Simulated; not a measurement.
# C16H20Sn at 3 levels of theory: results, times and hardware

C16H20Sn has 37 atoms, and is taken here as neutral and with spin multiplicity 3, which need not be its ground state. A run at the PBE0-D4/def2-TZVP level (666 basis functions) took 15 s, on one NVIDIA H100 GPU and 2 threads of an AMD EPYC 7R13 (Zen 3). Every run below took under a minute.

Neighbour distances: Sn–C 2.17 to 2.19 Å, C–C 1.40 to 1.53 Å, C–H 1.10 to 1.11 Å. Single points, run with an electronic-structure code. Settings: def2-TZVP (666 functions); unrestricted; no search from other starts; density fitting; core potential. Each run used one NVIDIA H100 GPU and 2 threads of an AMD EPYC 7R13 (Zen 3).

| Method | Energy (hartree) | Wall time | Notes |
| --- | --- | --- | --- |
| PBE-D4 | −835.30217 | 15 s | started from an earlier run |
| r²SCAN-D4 | −835.82464 | 17 s | started from an earlier run |
| PBE0-D4 | −835.38212 | 15 s |  |

No ratio to PBE-D4 is drawn for r²SCAN-D4 or PBE0-D4, because of different settings or a start from an earlier run.

The PBE0-D4 run was launched with `dft run in.yaml --threads 2 --pin off --events-out ev --progress --plain --max-ram 32768MiB --backend cuda --devices 0, --max-vram 18GiB`.

Times are wall-clock times, each measured once on a host shared with other jobs, which makes it rough. Other jobs may have used the GPU too. The program was a development build of December 2026, and later builds may differ in speed. Results belong to these settings; their convergence is not shown here.
